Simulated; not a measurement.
# What PBE and CCSD(T) cost for CH5InO

CH5InO has 8 atoms, and is taken here as neutral and with spin multiplicity 1. A run at the CCSD(T)/def2-TZVPP level (182 basis functions) needed 56 s, on 2 threads of an Arm Neoverse V2. Every run below took under a minute.

Neighbour distances: C–O 1.41 Å, In–H 1.90 Å, O–H 0.97 Å, C–H 1.09 Å. No bond of normal length joins CH4O and InH, which come within 1.94 Å. Single points, computed with an electronic-structure code. Settings: def2-TZVPP (182 functions); core potential. Hardware for each run: 2 threads of an Arm Neoverse V2.

| Method | Energy (hartree) | Correlation energy (hartree) | HOMO–LUMO gap (eV) | Wall time | Notes |
| --- | --- | --- | --- | --- | --- |
| PBE-D4 | −306.36672 | – | – | 1.6 s |  |
| r²SCAN-D4 | −306.50384 | – | – | 3.4 s |  |
| B3LYP-D4 | −306.58817 | – | – | 2.0 s |  |
| PBE0-D4 | −306.36952 | – | 4.04 | 2.1 s |  |
| ωB97M-V | −306.38960 | – | – | 7.5 s |  |
| CCSD(T) | −305.63185 | −0.75335 | – | 56 s | 6 frozen orbitals |

With matching settings and hardware, r²SCAN-D4 took about 2.0 times as long as PBE-D4, ωB97M-V about 4.6 times and CCSD(T) about 34 times.

The CCSD(T) run was launched with `dft run in.yaml --threads 2 --pin off --events-out ev --progress --plain --max-ram 4352MiB`.

Times are wall-clock times, each measured once on a shared host, where other jobs can slow it. The program was a development build of December 2026, and later builds may differ in speed. Unless noted, its times include a search for a lower state from other starts. The results hold for the settings shown, and need not be converged.
